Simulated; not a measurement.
AlSiNH5O: results and run times by method

AlSiNH5O (SMILES [NH2][Al][O][SiH3]) has 9 atoms, and is taken here as neutral and with spin multiplicity 2. A run at the CCSD(T)/def2-TZVPP level (216 basis functions) took 2.1 min, on 4 threads of an Arm Neoverse V2. Every run below took under five minutes.

Neighbour distances include: Si–O 1.62 Å, Al–O 1.69 Å, Al–N 1.77 Å, Si–H 1.49 Å. Single points, computed with an electronic-structure code. Settings: unrestricted. Hardware for each run: 4 threads of an Arm Neoverse V2.

Method     Basis                       Energy (hartree)  Correlation energy (hartree)  Dipole (D)  Wall time  Notes
LDA        def2-TZVPP (216 functions)  −661.84186        –                             –           1.6 s
revPBE-D4  def2-TZVPP (216 functions)  −664.93053        –                             –           1.9 s
B97M-V     def2-TZVPP (216 functions)  −664.90707        –                             –           7.5 s
r²SCAN-D4  def2-TZVPP (216 functions)  −664.95873        –                             1.59        5.0 s      also forces
HSE06-D4   def2-TZVPP (216 functions)  −664.67545        –                             –           2.9 s
LC-ωPBE    def2-TZVPP (216 functions)  −664.82299        –                             –           2.7 s
PBE0-D4    def2-TZVPP (216 functions)  −664.69500        –                             –           3.1 s
B2PLYP     def2-TZVPP (216 functions)  −664.75032        –                             –           5.5 s      12 frozen orbitals
MP2        def2-QZVPP (404 functions)  −663.97610        −0.67927                      –           13 s       12 frozen orbitals
RPA@PBE    def2-TZVPP (216 functions)  −664.28121        −1.06306                      –           4.0 s      12 frozen orbitals
CCSD(T)    def2-TZVPP (216 functions)  −663.95864        −0.68575                      –           2.1 min    12 frozen orbitals

No ratio to LDA/def2-TZVPP is drawn for the higher levels, because of different settings or searches for a lower state.

The CCSD(T)/def2-TZVPP run was launched with:
    dft run in.yaml --threads 4 --pin off --events-out ev --progress --plain --max-ram 10444MiB

Each time is the wall time of a single run on a shared host, where other jobs can slow it. The program was a development build of December 2026, and later builds may differ in speed. Unless noted, its times include a search for a lower state from other starts. Results belong to these settings; their convergence is not shown here.
